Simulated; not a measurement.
# The cost of calculations on Sn36SbSe35

The system is a supercell of composition Sn36SbSe35 with a charge of +1 per cell. A run at the HSE06 level (72 atoms, 1×1×1 shifted k mesh) needed 2.7 min, on one NVIDIA H100 GPU and 4 threads of an AMD EPYC 7R13 (Zen 3), building on an earlier run. Every run below took under five minutes.

Cell: 72 atoms, edges of 11.812, 12.624 and 13.676 Å, angles of 90°, 28.32 Å³ per atom. Single points with forces, run with an electronic-structure code. Settings: spin-polarised; total moment held. Each one ran with one NVIDIA H100 GPU and 4 threads of an AMD EPYC 7R13 (Zen 3).

| Method | Basis | k mesh | Gap (eV) | Largest force (eV/Å) | Net moment (μB) | Wall time | Notes |
| --- | --- | --- | --- | --- | --- | --- | --- |
| PBE | PAW (an earlier set), 420 eV | 2×2×2 shifted | none | 0.060 | 2.00 | 51 s | started from an earlier run; also populations, field gradients and analysis of states |
| r²SCAN | PAW (an earlier set), 500 eV | 1×1×1 shifted | 0.16 | 0.298 | 2.00 | 9.7 s |  |
| HSE06 | PAW (an earlier set), 420 eV | 1×1×1 shifted | – | 0.338 | – | 2.7 min | started from an earlier run; also populations, field gradients and analysis of states |

No ratio to PBE is drawn for r²SCAN or HSE06, since the runs differ in settings. At one k point in this cell, the results of HSE06 may be off.

Each time is the wall time of a single run on a host shared with other jobs, which makes it rough. Other jobs may have used the GPU too. The program was a development build of December 2026, and later builds may differ in speed. With spin, its times can include a search for a lower state. Gaps lie between the cell's highest filled and lowest empty level on the k mesh. Results belong to these settings; their convergence is not shown here.
